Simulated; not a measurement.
C6H7N: results and run times by method

C6H7N has 14 atoms, and is taken here with a charge of +1 and with spin multiplicity 2. A run at the CCSD(T)/def2-TZVPP level (315 basis functions) needed 33 s, on one NVIDIA H100 GPU and 2 threads of an AMD EPYC 7R13 (Zen 3).

Neighbour distances: C–N 1.33 Å, C–C 1.38 to 1.50 Å, C–H 1.08 to 1.09 Å. Single points, run with an electronic-structure code. Settings: unrestricted. Hardware for each run: one NVIDIA H100 GPU and 2 threads of an AMD EPYC 7R13 (Zen 3).

Method     Basis                       Energy (hartree)  Correlation energy (hartree)  Wall time  Notes
PBE-D4     def2-TZVPP (315 functions)  −287.01758        –                             7.0 s
r²SCAN-D4  def2-TZVPP (315 functions)  −287.20951        –                             24 s
B3LYP-D4   def2-TZVPP (315 functions)  −287.39638        –                             9.6 s
PBE0-D4    def2-TZVPP (315 functions)  −287.03460        –                             13 s
ωB97M-V    def2-TZVPP (315 functions)  −287.24895        –                             12 s
B2PLYP     def2-TZVPP (315 functions)  −287.11613        –                             7.0 s      7 frozen orbitals
MP2        def2-QZVPP (609 functions)  −286.71533        −1.15132                      11 s       7 frozen orbitals
CCSD(T)    def2-TZVPP (315 functions)  −286.73827        −1.18656                      33 s       7 frozen orbitals

No ratio to PBE-D4/def2-TZVPP is drawn for the higher levels, because of different settings or searches for a lower state.

The CCSD(T)/def2-TZVPP run was launched with:
    dft run in.yaml --threads 2 --pin off --events-out ev --progress --plain --max-ram 22528MiB --backend cuda --devices 0, --max-vram 18GiB

Times are wall-clock times, each measured once on a shared host, where other jobs can slow it. Other jobs may have used the GPU too. The program was a development build of December 2026, and later builds may differ in speed. Unless noted, its times include a search for a lower state from other starts. Results belong to these settings; their convergence is not shown here.
